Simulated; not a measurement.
# Ga64SbAs63: results and run times by method

The system is a supercell of composition Ga64SbAs63 with a charge of −1 per cell. A run at the HSE06 level (128 atoms, 1×1×1 k mesh) took 3.4 min, on one NVIDIA H100 GPU and 4 threads of an AMD EPYC 7R13 (Zen 3), building on an earlier run. Every run below took under five minutes.

Cell: 128 atoms, edges of 16.023 Å, angles of 60°, 22.72 Å³ per atom. Single points with forces, computed with an electronic-structure code. Settings: spin-polarised; total moment held. Each one ran with one NVIDIA H100 GPU and 4 threads of an AMD EPYC 7R13 (Zen 3).

| Method | Basis | k mesh | Gap (eV) | Largest force (eV/Å) | Net moment (μB) | Wall time | Notes |
| --- | --- | --- | --- | --- | --- | --- | --- |
| PBE | PAW (an earlier set), 420 eV | 1×1×1 | 0.01 | 0.084 | 1.00 | 7.2 s | started from an earlier run |
| r²SCAN | PAW (an earlier set), 500 eV | 2×2×2 shifted | none | 0.056 | 1.00 | 91 s |  |
| HSE06 | PAW (an earlier set), 420 eV | 1×1×1 | – | 0.094 | – | 3.4 min | started from an earlier run; also populations, field gradients and analysis of states |

No ratio to PBE is drawn for r²SCAN or HSE06, since the runs differ in settings. At one k point in this cell, the results of HSE06 may be off.

Times are wall-clock times, each measured once on a host shared with other jobs, which makes it rough. Other jobs may have used the GPU too. The times of the program are those of a development build of December 2026. With spin, its times can include a search for a lower state. Gaps lie between the cell's highest filled and lowest empty level on the k mesh. The results hold for the settings shown, and need not be converged.
